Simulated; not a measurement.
# The cost of calculations on CHLiSe

CHLiSe has 4 atoms, and is taken here as neutral and with spin multiplicity 1. A run at the CCSD(T)/def2-TZVPP level (112 basis functions) needed 16 s, on 1 thread of an Arm Neoverse V1. Every run below took under a minute.

Neighbour distances include: C–Se 1.82 Å, Li–Se 2.25 Å, Li–C 2.34 Å, C–H 1.16 Å. Single points, computed with an electronic-structure code. Hardware for each run: 1 thread of an Arm Neoverse V1.

| Method | Basis | Energy (hartree) | Correlation energy (hartree) | HOMO–LUMO gap (eV) | Dipole (D) | Wall time | Notes |
| --- | --- | --- | --- | --- | --- | --- | --- |
| PBE0 | def2-TZVPD (120 functions) | −2447.36692 | – | 3.36 | 6.59 | 3.9 s | also forces |
| CCSD(T) | def2-TZVPP (112 functions) | −2446.18549 | −0.50402 | – | – | 16 s | 10 frozen orbitals |

No cost ratio is given, since the runs differ in settings.

The CCSD(T)/def2-TZVPP run was launched with `dft run input.yaml --threads 1 --pin off --max-ram 2610MiB --events-out events.jsonl --progress --plain --runs-dir runs`.

Times are wall-clock times, each measured once on a shared host, where other jobs can slow it. The times of the program are those of a development build of December 2026. Unless noted, its times include a search for a lower state from other starts. Results belong to these settings; their convergence is not shown here.
